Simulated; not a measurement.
C16H19BN2O2 at 8 levels of theory: results, times and hardware

C16H19BN2O2 (SMILES OB(O)CCCCc1ccc(N=Nc2ccccc2)cc1) has 40 atoms, and is taken here as neutral and with spin multiplicity 1. A run at the RPA@PBE/def2-SVP level (389 basis functions) took 11 s, on one NVIDIA H100 GPU and 2 threads of an AMD EPYC 7R13 (Zen 3), building on an earlier run. Every run below took under a minute.

Neighbour distances include: N–N 1.27 Å, B–O 1.38 Å, C–N 1.41 Å, C–C 1.39 to 1.54 Å. Single points, run with an electronic-structure code. Settings: no search from other starts. Hardware for each run: one NVIDIA H100 GPU and 2 threads of an AMD EPYC 7R13 (Zen 3).

Method     Basis                      Energy (hartree)  Correlation energy (hartree)  HOMO–LUMO gap (eV)  Wall time  Notes
PBE-D4     def2-SVP (389 functions)   −904.29103        –                             1.80                5.5 s      started from an earlier run
r²SCAN-D4  def2-TZVP (765 functions)  −905.86147        –                             2.27                7.0 s      density fitting; started from an earlier run
HF         6-31G (227 functions)      −899.96657        –                             9.27                5.5 s
B3LYP-D4   6-31G (227 functions)      −905.84414        –                             3.73                4.3 s
PBE0-D4    def2-SVP (389 functions)   −904.36084        –                             4.12                5.5 s      started from an earlier run
ωB97M-V    6-31G (227 functions)      −905.42000        –                             –                   15 s       unrestricted
MP2        def2-SVP (389 functions)   −902.56702        −2.89912                      –                   8.1 s      21 frozen orbitals; started from an earlier run
RPA@PBE    def2-SVP (389 functions)   −904.03034        −4.51997                      –                   11 s       21 frozen orbitals; started from an earlier run

No ratio to PBE-D4/def2-SVP is drawn for the higher levels, because of different settings or a start from an earlier run. A busy host probably lengthened the runs of HF/6-31G, PBE0-D4/def2-SVP and RPA@PBE/def2-SVP.

The RPA@PBE/def2-SVP run was launched with:
    dft run in.yaml --threads 2 --pin off --events-out ev --progress --plain --max-ram 22528MiB --backend cuda --devices 0, --max-vram 18GiB

Each time is the wall time of a single run on a host shared with other jobs, which makes it rough. Other jobs may have used the GPU too. The times of the program are those of a development build of December 2026. Results belong to these settings; their convergence is not shown here.
